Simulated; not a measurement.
# What PBE and r²SCAN cost for Al3Si2N3

The system is a crystal of composition Al3Si2N3. A run at the r²SCAN level (8 atoms, 12×12×4 k mesh) took 16 s, on 1 thread of an AMD EPYC 9R45 (Zen 5).

Cell: 8 atoms, space group P3m1, edges of 3.237, 3.237 and 11.121 Å, angles of 90°, 90° and 120°, 12.61 Å³ per atom. Single points with forces and stress, run with an electronic-structure code. Settings: no spin polarisation. Each one ran with 1 thread of an AMD EPYC 9R45 (Zen 5).
- PBE (plane waves to 420 eV with PAW; 6×6×2 mesh): 1.6 s; no gap, pressure 0.2 GPa, largest force 0.233 eV/Å
- r²SCAN (plane waves to 500 eV with PAW; 12×12×4 mesh): 16 s; no gap, pressure −3.3 GPa, largest force 0.292 eV/Å

No ratio is drawn from the two times, since the runs differ in settings.

The r²SCAN run was launched with `dft run input.yaml --threads 1 --pin off --max-ram 2560MiB --backend cpu --events-out ev --progress --plain --runs-dir out`.

Each time is the wall time of a single run on a host shared with other jobs, which makes it rough. The times of the program are those of a development build of December 2026. The results hold for the settings shown, and need not be converged.
